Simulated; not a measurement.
# What PBE and CCSD(T) cost for TiF3

TiF3 has 4 atoms, and is taken here with a charge of +1 and with spin multiplicity 1. A run at the CCSD(T)/def2-SVP level (73 basis functions) needed 2.4 s, on 1 thread of an AMD EPYC 7R13 (Zen 3). Every run below took under ten seconds.

Neighbour distances: Ti–F 1.77 Å. Single points, computed with an electronic-structure code. Settings: def2-SVP (73 functions). Each run used 1 thread of an AMD EPYC 7R13 (Zen 3).

| Method | Energy (hartree) | Correlation energy (hartree) | HOMO–LUMO gap (eV) | Wall time | Notes |
| --- | --- | --- | --- | --- | --- |
| PBE | −1148.03148 | – | 4.08 | 1.3 s |  |
| r²SCAN | −1148.36594 | – | – | 4.8 s |  |
| HF | −1146.17908 | – | – | 3.4 s | unrestricted |
| B3LYP | −1148.50882 | – | – | 1.8 s |  |
| PBE0 | −1148.00334 | – | 6.87 | 1.9 s |  |
| ωB97M-V | −1148.35302 | – | 11.53 | 7.5 s |  |
| B2PLYP | −1148.03705 | – | – | 3.4 s | 12 frozen orbitals |
| RPA@PBE | −1147.16175 | −1.09355 | – | 3.2 s | 12 frozen orbitals |
| CCSD(T) | −1146.91529 | −0.73620 | – | 2.4 s | 12 frozen orbitals |

With matching settings and hardware, ωB97M-V took about 5.9 times as long as PBE, B2PLYP about 2.6 times and RPA@PBE about 2.5 times. No ratio to PBE is drawn for r²SCAN or CCSD(T), because of possibly different loads on the hosts. A busy host probably lengthened the run of r²SCAN.

The CCSD(T) run was launched with `dft run in.yaml --threads 1 --pin off --events-out ev --progress --plain --max-ram 4096MiB --backend cpu`.

Each time is the wall time of a single run on a shared host, where other jobs can slow it. The times of the program are those of a development build of December 2026. Unless noted, its times include a search for a lower state from other starts. Results belong to these settings; their convergence is not shown here.
